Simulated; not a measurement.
# How long does r²SCAN take for BGePH4F?

BGePH4F (SMILES F[BH2-][PH+]=[GeH]) has 8 atoms, and is taken here as neutral and with spin multiplicity 2. A run at the r²SCAN-D4/def2-SVP level (98 basis functions) took 3.9 s, on 2 threads of an Intel Xeon Platinum 8259CL (Cascade Lake). Every run below took under ten seconds.

Neighbour distances include: Ge–P 2.35 Å, B–P 2.06 Å, B–F 1.43 Å, Ge–H 1.66 Å. Single points, run with an electronic-structure code. Settings: unrestricted. Each one ran with 2 threads of an Intel Xeon Platinum 8259CL (Cascade Lake).

| Method | Basis | Energy (hartree) | Wall time | Notes |
| --- | --- | --- | --- | --- |
| r²SCAN-D4 | def2-SVP (98 functions) | −2544.84673 | 3.9 s | no search from other starts |
| HF | STO-3G (41 functions) | −2513.33011 | 1.7 s |  |

No cost ratio is given, since the runs differ in settings. ⟨S²⟩ of the unrestricted determinant reaches 0.99, against 0.75 for a pure spin state.

The r²SCAN-D4/def2-SVP run was launched with `dft run input.yaml --threads 2 --pin off --max-ram 4350MiB --events-out events.jsonl --progress --plain --runs-dir runs`.

Times are wall-clock times, each measured once on a shared host, where other jobs can slow it. The times of the program are those of a development build of December 2026. Unless noted, its times include a search for a lower state from other starts. Results belong to these settings; their convergence is not shown here.
